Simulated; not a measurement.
# The cost of calculations on C4H4N2SSi

C4H4N2SSi (SMILES C#Cc1snnc1[SiH3]) has 12 atoms, and is taken here as neutral and with spin multiplicity 1. A run at the r²SCAN-D4/def2-SVP level (140 basis functions) needed 2.0 s, on 4 threads of an Arm Neoverse V1.

Neighbour distances include: N–S 1.66 Å, C–S 1.73 Å, Si–C 1.88 Å, N–N 1.25 Å. Single points, run with an electronic-structure code. Each one ran with 4 threads of an Arm Neoverse V1.

| Method | Basis | Energy (hartree) | Wall time | Notes |
| --- | --- | --- | --- | --- |
| r²SCAN-D4 | def2-SVP (140 functions) | −951.28669 | 2.0 s | no search from other starts |
| HF | STO-3G (52 functions) | −938.08600 | 0.22 s |  |

No cost ratio is given, since the runs differ in settings.

The r²SCAN-D4/def2-SVP run was launched with `dft run input.yaml --threads 4 --pin off --max-ram 7830MiB --events-out events.jsonl --progress --plain --runs-dir runs`.

Times are wall-clock times, each measured once on a host shared with other jobs, which makes it rough. The program was a development build of December 2026, and later builds may differ in speed. Unless noted, its times include a search for a lower state from other starts. Results belong to these settings; their convergence is not shown here.
